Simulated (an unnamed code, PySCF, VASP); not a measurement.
# H2O: results and run times by method

The system is H2O in a periodic box. A run at the G₀W₀@PBE0 level (3 atoms, 1×1×1 k mesh) finished in PySCF, on 2 threads of an Intel Xeon at 2.7 GHz, building on an earlier run.

Cell: 3 atoms, edges of 12.015, 12.515 and 13.015 Å, angles of 90°. Single points, computed with the unnamed code. Settings: a 1×1×1 k mesh; no spin polarisation. Each run used one NVIDIA H100 GPU and 2 threads of an AMD EPYC 7R13 (Zen 3).

| Method | Basis | Gap (eV) | Largest force (eV/Å) | Wall time | Notes |
| --- | --- | --- | --- | --- | --- |
| PBE | PAW, 420 eV | 6.23 | 0.006 | 1.7 s | also forces |
| revPBE-D3(BJ) | PAW, 420 eV | 6.13 | 0.051 | 2.4 s | also forces |
| r²SCAN | PAW, 500 eV | 7.19 | 0.554 | 3.6 s | also forces |
| HSE06-D3(BJ) | PAW, 420 eV | 7.94 | – | 3.2 s |  |

No ratio to PBE is drawn for r²SCAN or HSE06-D3(BJ), since the runs differ in settings. The gap is 1.71 eV wider with HSE06-D3(BJ) than with PBE.

Another structure of this composition: 3 atoms, edges of 10.000, 11.000 and 10.000 Å, angles of 90°. Single points, run with PySCF 2.14.0. Settings: Gaussian basis def2-svp (all-electron); a 1×1×1 k mesh; no spin polarisation; integrals read from an earlier run. Hardware for each run: 2 threads of an Intel Xeon at 2.7 GHz.

| Method | Gap (eV) | Correlation energy (eV/atom) | Notes |
| --- | --- | --- | --- |
| RPA@PBE | – | −2.733 | 1 frozen band |
| G₀W₀@PBE0 | 15.68 | – | 1 frozen band |

The 15.68 eV of G₀W₀@PBE0 is a quasiparticle gap; its starting point has 10.09 eV.

Another structure of this composition, at the start: 3 atoms, edges of 10.000, 10.500 and 11.000 Å, angles of 90°. Relaxations of the atoms, run with VASP 6.6.1. Settings: plane waves to 520 eV with PAW (H, O); a 1×1×1 k mesh; no spin polarisation. Hardware for each run: 1 MPI rank on an Intel Xeon 6975P-C (Granite Rapids).

| Method | Gap (eV) |
| --- | --- |
| PBE-D3(BJ) | 6.16 |
| r²SCAN | 7.13 |

The gap is 0.97 eV wider with r²SCAN than with PBE-D3(BJ).

The G₀W₀@PBE0 run was launched with `OMP_NUM_THREADS=2 python -u run.py > log`.

Times are wall-clock times, each measured once on a host shared with other jobs, which makes it rough. Other jobs may have used the GPU too. The unnamed code was a development build of December 2026, and later builds may differ in speed. Gaps lie between the cell's highest filled and lowest empty level on the k mesh. Results belong to these settings; their convergence is not shown here.
